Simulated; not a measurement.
Zr6Ga2O15: results and run times by method

The system is a periodic cell of composition Zr6Ga2O15. A relaxation of cell and atoms at the r²SCAN level (23 atoms, 2×4×4 k mesh) took 3.4 min, on 8 threads of an Intel Xeon Platinum 8259CL (Cascade Lake). Every run below took under five minutes.

Starting cell: 23 atoms, space group Cmm2, edges of 10.125, 5.062 and 5.062 Å, angles of 90°, 11.28 Å³ per atom. Relaxations of cell and atoms, computed with an electronic-structure code. Settings: a 2×4×4 k mesh; no spin polarisation.

Method  Basis                         Relaxed volume (Å³/atom)  Gap (eV)  Wall time  Hardware
PBE     PAW (an earlier set), 420 eV  12.06                     2.30      2.0 min    8 threads, AMD EPYC 7R43 (Zen 3)
PBEsol  PAW (an earlier set), 420 eV  11.51                     2.36      2.0 min    8 threads, AMD EPYC 7R43 (Zen 3)
r²SCAN  PAW (an earlier set), 500 eV  11.72                     2.90      3.4 min    8 threads, Intel Xeon Platinum 8259CL (Cascade Lake)

No ratio to PBE is drawn for r²SCAN, since the runs differ in hardware and settings.

The r²SCAN run was launched with:
    dft run input.yaml --threads 8 --pin off --max-ram 24576MiB --backend cpu --events-out ev --progress --plain --runs-dir out

Each time is the wall time of a single run on a host shared with other jobs, which makes it rough. The program was a development build of December 2026, and later builds may differ in speed. Gaps are read on the k mesh, which can miss the band edges. Results belong to these settings; their convergence is not shown here.
